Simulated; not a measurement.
# Timings for Tl3InO3: PBEsol and r²SCAN

The system is a crystal of composition Tl3InO3. A relaxation of cell and atoms at the r²SCAN+rVV10 level (7 atoms, 8×8×4 k mesh) took 2.2 min, on 4 threads of an Intel Xeon 6975P-C (Granite Rapids). Every run below took under five minutes.

Starting cell: 7 atoms, space group Cm, edges of 5.744, 5.744 and 7.891 Å, angles of 97.1°, 97.1° and 35.9°, 21.64 Å³ per atom. Relaxation of cell and atoms, computed with an electronic-structure code. Settings: plane waves to 500 eV with PAW; an 8×8×4 k mesh; no spin polarisation. r²SCAN+rVV10 took 2.2 min on 4 threads of an Intel Xeon 6975P-C (Granite Rapids). Result: relaxed volume 21.22 Å³/atom, gap 0.51 eV.

Starting cell: 7 atoms, space group P1, edges of 5.720, 5.766 and 7.896 Å, angles of 97°, 96.7° and 36.5°, 21.97 Å³ per atom. Relaxation of cell and atoms, run with an electronic-structure code. Settings: plane waves to 420 eV with PAW; a 6×6×2 k mesh; no spin polarisation. PBEsol took 77 s on 4 threads of an Intel Xeon 6975P-C (Granite Rapids). Result: relaxed volume 20.08 Å³/atom, gap 0.82 eV.

The r²SCAN+rVV10 run was launched with `dft run input.yaml --threads 4 --pin off --max-ram 4608MiB --backend cpu --events-out ev --progress --plain --runs-dir out`.

Times are wall-clock times, each measured once on a host shared with other jobs, which makes it rough. The times of the program are those of a development build of December 2026. Gaps are read on the k mesh, which can miss the band edges. The results hold for the settings shown, and need not be converged.
